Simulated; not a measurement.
# Cd7Te7 at 3 levels of theory: results, times and hardware

Cd7Te7 has 14 atoms, and is taken here as neutral and with spin multiplicity 3, which need not be its ground state. A run at the PBE0-D4/def2-TZVP level (630 basis functions) needed 17 s, on one NVIDIA H100 GPU and 2 threads of an AMD EPYC 7R13 (Zen 3). Every run below took under five minutes.

Neighbour distances: Te–Te 3.06 Å, Cd–Te 2.68 to 3.14 Å, Cd–Cd 3.22 to 3.45 Å. Single points, run with an electronic-structure code. Settings: unrestricted; density fitting; core potential. Each one ran with one NVIDIA H100 GPU and 2 threads of an AMD EPYC 7R13 (Zen 3).

| Method | Basis | Energy (hartree) | Wall time | Notes |
| --- | --- | --- | --- | --- |
| PBE-D4 | def2-TZVP (630 functions) | −3051.18718 | 12 s | no search from other starts; started from an earlier run |
| LC-ωPBE | def2-SVPD (483 functions) | −3051.09546 | 66 s |  |
| PBE0-D4 | def2-TZVP (630 functions) | −3051.24017 | 17 s | no search from other starts |

No ratio to PBE-D4/def2-TZVP is drawn for LC-ωPBE/def2-SVPD or PBE0-D4/def2-TZVP, since the runs differ in settings.

The PBE0-D4/def2-TZVP run was launched with `dft run in.yaml --threads 2 --pin off --events-out ev --progress --plain --max-ram 31744MiB --backend cuda --devices 0, --max-vram 18GiB`.

Each time is the wall time of a single run on a shared host, where other jobs can slow it. Other jobs may have used the GPU too. The program was a development build of December 2026, and later builds may differ in speed. Unless noted, its times include a search for a lower state from other starts. Results belong to these settings; their convergence is not shown here.
